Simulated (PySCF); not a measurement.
# The cost of calculations on C3H2ClNSe

C3H2ClNSe (SMILES Clc1cc[se]n1) has 8 atoms, and is taken here as neutral and with spin multiplicity 1. An NMR calculation at the PBE0/pcSseg-1 level (143 basis functions) needed 13 s in PySCF, on 1 thread of an Arm Neoverse V1. Every run below took under a minute.

Neighbour distances include: N–Se 1.77 Å, C–Se 1.85 Å, C–Cl 1.71 Å, C–N 1.30 Å. NMR calculations, computed with PySCF 2.14.0 (with in-house routines). Settings: density fitting. Each one ran with 1 thread of an Arm Neoverse V1.
- B97-D (pcseg-1, 111 functions; also field gradients and a triplet excitation): 17 s; mean C shielding 46.2 ppm, mean H shielding 24.19 ppm, HOMO–LUMO gap 4.07 eV
- OPBE (def2-SVP, 116 functions; continuum solvent, methanol): 7.5 s; mean C shielding 55.8 ppm, mean H shielding 23.60 ppm, HOMO–LUMO gap 4.14 eV
- PBE0 (pcSseg-1, 143 functions; also field gradients): 13 s; mean C shielding 34.4 ppm, mean H shielding 23.65 ppm, HOMO–LUMO gap 5.91 eV

No ratio to B97-D/pcseg-1 is drawn for PBE0/pcSseg-1, since the runs differ in settings.

Times are wall-clock times, each measured once on a shared host, where other jobs can slow it. The results hold for the settings shown, and need not be converged.
